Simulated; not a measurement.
# How long does CCSD(T) take for CH4BFO?

CH4BFO has 8 atoms, and is taken here as neutral and with spin multiplicity 1. A run at the CCSD(T)/def2-TZVPP level (180 basis functions) needed 51 s, on 2 threads of an Arm Neoverse V1. Every run below took under a minute.

Neighbour distances include: B–F 1.34 Å, B–O 1.62 Å, B–C 1.41 Å, O–H 0.97 Å. Single points, computed with an electronic-structure code. Each run used 2 threads of an Arm Neoverse V1.

| Method | Basis | Energy (hartree) | Correlation energy (hartree) | HOMO–LUMO gap (eV) | Wall time | Notes |
| --- | --- | --- | --- | --- | --- | --- |
| LDA | def2-TZVPP (180 functions) | −238.71183 | – | – | 1.0 s |  |
| PBE-D4 | def2-TZVPP (180 functions) | −240.27525 | – | – | 1.6 s |  |
| B97M-V | def2-TZVPP (180 functions) | −240.49743 | – | – | 7.5 s |  |
| r²SCAN-D4 | def2-TZVPP (180 functions) | −240.42514 | – | – | 3.6 s |  |
| B3LYP-D4 | def2-TZVPP (180 functions) | −240.56044 | – | – | 2.4 s |  |
| PBE0-D4 | def2-TZVPP (180 functions) | −240.28555 | – | 4.60 | 2.3 s |  |
| ωB97M-V | def2-TZVPP (180 functions) | −240.46313 | – | – | 7.0 s |  |
| B2PLYP | def2-TZVPP (180 functions) | −240.38091 | – | – | 3.9 s | 4 frozen orbitals |
| MP2 | def2-QZVPP (348 functions) | −240.13788 | −0.83326 | – | 14 s | 4 frozen orbitals |
| RPA@PBE | def2-TZVPP (180 functions) | −240.46047 | −1.20864 | – | 4.6 s | 4 frozen orbitals |
| CCSD(T) | def2-TZVPP (180 functions) | −240.11247 | −0.81917 | – | 51 s | 4 frozen orbitals |

At the same numerical settings on the same kind of machine, B2PLYP/def2-TZVPP took about 2.3 times as long as PBE-D4/def2-TZVPP, RPA@PBE/def2-TZVPP about 2.8 times and CCSD(T)/def2-TZVPP about 31 times. No ratio to PBE-D4/def2-TZVPP is drawn for MP2/def2-QZVPP, since the runs differ in settings.

The CCSD(T)/def2-TZVPP run was launched with `dft run in.yaml --threads 2 --pin off --events-out ev --progress --plain --max-ram 4352MiB`.

Each time is the wall time of a single run on a host shared with other jobs, which makes it rough. The times of the program are those of a development build of December 2026. Unless noted, its times include a search for a lower state from other starts. Results belong to these settings; their convergence is not shown here.
